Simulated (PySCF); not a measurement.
What ωB97X and CAM-B3LYP cost for C5H6ClF2

C5H6ClF2 has 14 atoms, and is taken here as neutral and with spin multiplicity 2. A run at the CAM-B3LYP-D3(BJ)/def2-SVPD level (221 basis functions) finished in 1.9 min in PySCF, on 1 thread of an Arm Neoverse V2. Every run below took under five minutes.

Neighbour distances: C–F 1.36 to 1.37 Å, C–C 1.32 to 1.51 Å, C–H 1.08 to 1.09 Å. No bond of normal length joins C5H6F2 and Cl, which come within 2.36 Å. Single points, run with PySCF 2.14.0 (with in-house routines). Settings: unrestricted; density fitting. Hardware for each run: 1 thread of an Arm Neoverse V2.

Method            Basis                        Energy (hartree)  Dipole (D)  Wall time
CAM-B3LYP-D3(BJ)  def2-SVPD (221 functions)    −853.35316        1.22        1.9 min
ωB97X-D3(BJ)      ma-def2-SVP (178 functions)  −853.59228        1.26        1.7 min

No ratio is drawn from the two times, since the runs differ in settings.

Times are wall-clock times, each measured once on a host shared with other jobs, which makes it rough. Results belong to these settings; their convergence is not shown here.
